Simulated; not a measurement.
Timings for CH5BBrN: PBE, CCSD(T) and more

CH5BBrN (SMILES NCBBr) has 9 atoms, and is taken here as neutral and with spin multiplicity 1. A run at the CCSD(T)/def2-TZVPP level (211 basis functions) finished in 97 s, on 4 threads of an Arm Neoverse V1. Every run below took under five minutes.

Neighbour distances include: B–Br 1.91 Å, C–N 1.44 Å, B–C 1.55 Å, N–H 1.01 Å. Single points, computed with an electronic-structure code. Hardware for each run: 4 threads of an Arm Neoverse V1.

Method     Basis                       Energy (hartree)  Correlation energy (hartree)  HOMO–LUMO gap (eV)  Dipole (D)  Wall time  Notes
PBE-D4     def2-TZVPP (211 functions)  −2694.39065       –                             3.28                1.78        1.9 s      also forces
r²SCAN-D4  def2-TZVPP (211 functions)  −2694.85139       –                             3.91                1.87        4.2 s      also forces
B3LYP-D4   def2-TZVPP (211 functions)  −2694.98704       –                             5.25                1.82        3.3 s      also forces
PBE0-D4    def2-TZVPP (211 functions)  −2694.49774       –                             5.69                –           2.3 s
ωB97X-V    def2-TZVPP (211 functions)  −2694.67000       –                             10.38               –           6.5 s
B2PLYP     def2-TZVPP (211 functions)  −2694.44696       –                             –                   –           4.2 s      12 frozen orbitals
MP2        def2-QZVPP (410 functions)  −2693.56923       −1.11587                      –                   –           16 s       12 frozen orbitals
CCSD(T)    def2-TZVPP (211 functions)  −2693.22524       −0.82699                      –                   –           97 s       12 frozen orbitals

At the same numerical settings on the same kind of machine, r²SCAN-D4/def2-TZVPP took about 2.1 times as long as PBE-D4/def2-TZVPP, and B3LYP-D4/def2-TZVPP about 1.7 times. No ratio to PBE-D4/def2-TZVPP is drawn for the other higher levels, since the runs differ in settings.

The CCSD(T)/def2-TZVPP run was launched with:
    dft run in.yaml --threads 4 --pin off --events-out ev --progress --plain --max-ram 10444MiB

Times are wall-clock times, each measured once on a shared host, where other jobs can slow it. The times of the program are those of a development build of December 2026. Unless noted, its times include a search for a lower state from other starts. Results belong to these settings; their convergence is not shown here.
